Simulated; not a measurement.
# What r²SCAN and CCSD(T) cost for C3H4F4Si

C3H4F4Si (SMILES FC=CC[Si](F)(F)F) has 12 atoms, and is taken here as neutral and with spin multiplicity 1. A run at the CCSD(T)/def2-SVP level (136 basis functions) finished in 24 s, on 4 threads of an Arm Neoverse V2.

Neighbour distances include: Si–F 1.61 Å, Si–C 1.85 Å, C–F 1.34 Å, C–C 1.33 to 1.50 Å. Single points, computed with an electronic-structure code. Hardware for each run: 4 threads of an Arm Neoverse V2.
- PBE0 (def2-SVPD, 208 functions; also forces): 4.5 s; energy −804.67804 hartree, HOMO–LUMO gap 7.47 eV, dipole 2.86 D
- MP2 (def2-TZVPP, 315 functions; 12 frozen orbitals): 6.0 s; energy −804.65342 hartree, correlation energy −1.59320 hartree
- CCSD(T) (def2-SVP, 136 functions; 12 frozen orbitals): 24 s; energy −803.59434 hartree, correlation energy −1.29472 hartree

No ratio to PBE0/def2-SVPD is drawn for MP2/def2-TZVPP or CCSD(T)/def2-SVP, since the runs differ in settings.

Another geometry was used too. Neighbour distances include: Si–F 1.58 to 1.59 Å, Si–C 1.88 Å, C–F 1.34 Å, C–C 1.32 to 1.50 Å. Single point, run with an electronic-structure code. Settings: def2-SVP (136 functions); no search from other starts. r²SCAN-D4 took 1.3 s on 4 threads of an Arm Neoverse V2. Result: energy −805.01173 hartree.

The CCSD(T)/def2-SVP run was launched with `dft run input.yaml --threads 4 --pin off --max-ram 7830MiB --events-out events.jsonl --progress --plain --runs-dir runs`.

Each time is the wall time of a single run on a shared host, where other jobs can slow it. The program was a development build of December 2026, and later builds may differ in speed. Unless noted, its times include a search for a lower state from other starts. The results hold for the settings shown, and need not be converged.
